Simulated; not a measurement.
# C3H7AlAu: results and run times by method

C3H7AlAu (SMILES C[CH](C)[Al+][Au]) has 12 atoms, and is taken here with a charge of +1 and with spin multiplicity 1. A run at the CCSD(T)/def2-SVP level (127 basis functions) took 65 s, on 2 threads of an Arm Neoverse N1. Every run below took under five minutes.

Neighbour distances: Au–Al 2.29 Å, Al–C 1.98 Å, C–C 1.54 Å, C–H 1.11 to 1.12 Å. Single points, computed with an electronic-structure code. Settings: core potential. Hardware for each run: 2 threads of an Arm Neoverse N1.
- PBE0 (def2-TZVPD, 260 functions; also forces): 22 s; energy −496.26058 hartree, HOMO–LUMO gap 4.71 eV
- MP2 (def2-TZVPP, 289 functions; 8 frozen orbitals): 20 s; energy −495.43555 hartree, correlation energy −1.19664 hartree
- CCSD(T) (def2-SVP, 127 functions; 8 frozen orbitals): 65 s; energy −494.90441 hartree, correlation energy −0.88402 hartree

No ratio to PBE0/def2-TZVPD is drawn for MP2/def2-TZVPP or CCSD(T)/def2-SVP, since the runs differ in settings.

The CCSD(T)/def2-SVP run was launched with `dft run input.yaml --threads 2 --pin off --max-ram 4350MiB --events-out events.jsonl --progress --plain --runs-dir runs`.

Each time is the wall time of a single run on a host shared with other jobs, which makes it rough. The times of the program are those of a development build of December 2026. Unless noted, its times include a search for a lower state from other starts. Results belong to these settings; their convergence is not shown here.
